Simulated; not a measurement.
What PBE and CCSD(T) cost for CH5I

CH5I (SMILES CI.[H][H]) has 7 atoms, and is taken here as neutral and with spin multiplicity 1. A run at the CCSD(T)/def2-TZVPPD level (181 basis functions) took 66 s, on 2 threads of an Arm Neoverse V1. Every run below took under five minutes.

Neighbour distances: C–I 2.13 Å, C–H 1.09 Å, H–H 0.75 Å. No bond of normal length joins H2 and CH3I, which come within 2.60 Å. Single points, run with an electronic-structure code. Settings: core potential. Each run used 2 threads of an Arm Neoverse V1.

Method     Basis                        Energy (hartree)  Correlation energy (hartree)  HOMO–LUMO gap (eV)  Wall time  Notes
BLYP-D4    def2-TZVPPD (181 functions)  −338.73055        –                             –                   2.2 s
PBE-D4     def2-TZVPPD (181 functions)  −338.73226        –                             –                   2.5 s
B97M-V     def2-TZVPPD (181 functions)  −338.79191        –                             –                   10 s
r²SCAN-D4  def2-TZVPPD (181 functions)  −338.89491        –                             –                   3.9 s
HSE06-D4   def2-TZVPPD (181 functions)  −338.76280        –                             –                   2.9 s
PBE0-D4    def2-TZVPPD (181 functions)  −338.76773        –                             6.40                2.7 s
ωB97M-V    def2-TZVPPD (181 functions)  −338.74894        –                             –                   9.5 s
B2PLYP     def2-TZVPPD (181 functions)  −338.59831        –                             –                   5.5 s      5 frozen orbitals
MP2        def2-QZVPPD (319 functions)  −338.32570        −0.89954                      –                   12 s       5 frozen orbitals
CCSD(T)    def2-TZVPPD (181 functions)  −338.15258        −0.73003                      –                   66 s       5 frozen orbitals

At the same numerical settings on the same kind of machine, ωB97M-V/def2-TZVPPD took about 3.9 times as long as PBE-D4/def2-TZVPPD, B2PLYP/def2-TZVPPD about 2.2 times and CCSD(T)/def2-TZVPPD about 27 times. No ratio to PBE-D4/def2-TZVPPD is drawn for MP2/def2-QZVPPD, since the runs differ in settings.

The CCSD(T)/def2-TZVPPD run was launched with:
    dft run in.yaml --threads 2 --pin off --events-out ev --progress --plain --max-ram 5222MiB

Times are wall-clock times, each measured once on a shared host, where other jobs can slow it. The program was a development build of December 2026, and later builds may differ in speed. Unless noted, its times include a search for a lower state from other starts. The results hold for the settings shown, and need not be converged.
